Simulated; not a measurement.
# The cost of calculations on C3H11OSi

C3H11OSi (SMILES CCC[OH+][SiH3]) has 16 atoms, and is taken here with a charge of +1 and with spin multiplicity 1. A run at the r²SCAN-D4/def2-SVP level (129 basis functions) took 4.2 s, on 2 threads of an Intel Xeon at 2.5 GHz (Skylake/Cascade Lake). Every run below took under ten seconds.

Neighbour distances include: Si–O 1.80 Å, C–O 1.46 Å, C–C 1.52 Å, Si–H 1.45 to 1.46 Å. Single points, computed with an electronic-structure code. Each run used 2 threads of an Intel Xeon at 2.5 GHz (Skylake/Cascade Lake).
- r²SCAN-D4 (def2-SVP, 129 functions; no search from other starts): 4.2 s; energy −485.01007 hartree
- HF (STO-3G, 40 functions): 0.64 s; energy −477.94825 hartree

No ratio is drawn from the two times, since the runs differ in settings.

The r²SCAN-D4/def2-SVP run was launched with `dft run input.yaml --threads 2 --pin off --max-ram 4350MiB --events-out events.jsonl --progress --plain --runs-dir runs`.

Times are wall-clock times, each measured once on a host shared with other jobs, which makes it rough. The program was a development build of December 2026, and later builds may differ in speed. Unless noted, its times include a search for a lower state from other starts. Results belong to these settings; their convergence is not shown here.
